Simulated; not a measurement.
# What BLYP and PBE0 cost for BNH5OCl

BNH5OCl has 9 atoms, and is taken here as neutral and with spin multiplicity 1. A geometry optimisation at the PBE0-D4/6-31G* level (74 basis functions) took 25 s, on 1 thread of an Arm Neoverse V1. Every run below took under a minute.

Neighbour distances at the start include: B–Cl 1.84 Å, B–O 1.36 Å, B–N 1.39 Å, O–H 0.96 Å. No bond of normal length joins BNH3OCl and H2, which come within 2.40 Å. Geometry optimisation, computed with an electronic-structure code. Settings: 6-31G* (74 functions). PBE0-D4 took 25 s on 1 thread of an Arm Neoverse V1. Result: energy −617.79075 hartree, dipole 1.37 D.

Neighbour distances at the start include: B–Cl 1.81 Å, B–O 1.37 Å, B–N 1.48 Å, O–H 0.98 Å. No bond of normal length joins BNH3OCl and H2, which come within 2.27 Å. Geometry optimisation, computed with an electronic-structure code. Settings: 6-31G* (74 functions). BLYP took 59 s on 1 thread of an Arm Neoverse V1. Result: energy −618.06127 hartree, dipole 1.40 D.

The PBE0-D4 run was launched with `dft run input.yaml --threads 1 --pin off --max-ram 2048MiB --backend cpu --events-out ev --progress --plain --runs-dir out`.

Times are wall-clock times, each measured once on a host shared with other jobs, which makes it rough. The times of the program are those of a development build of December 2026. Unless noted, its times include a search for a lower state from other starts. The results hold for the settings shown, and need not be converged.
